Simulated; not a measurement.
# Timings for CuNH6O3: PBE and PBE0

CuNH6O3 has 11 atoms, and is taken here as neutral and with spin multiplicity 3, which need not be its ground state. A run at the PBE0-D4/def2-TZVPD level (259 basis functions) finished in 27 s, on 4 threads of an Arm Neoverse V2. Every run below took under a minute.

Neighbour distances: Cu–O 1.92 to 1.93 Å, Cu–N 2.09 Å, O–H 0.96 to 0.97 Å, N–H 1.01 to 1.02 Å. Single points, computed with an electronic-structure code. Settings: def2-TZVPD (259 functions); unrestricted; no search from other starts. Hardware for each run: 4 threads of an Arm Neoverse V2.

| Method | Energy (hartree) | Wall time | Notes |
| --- | --- | --- | --- |
| PBE-D4 | −1924.13036 | 7.5 s | started from an earlier run |
| PBE0-D4 | −1924.08961 | 27 s |  |

No cost ratio is given, since the runs differ in settings.

The PBE0-D4 run was launched with `dft run in.yaml --threads 4 --pin off --events-out ev --progress --plain --max-ram 4787MiB`.

Times are wall-clock times, each measured once on a shared host, where other jobs can slow it. The program was a development build of December 2026, and later builds may differ in speed. The results hold for the settings shown, and need not be converged.
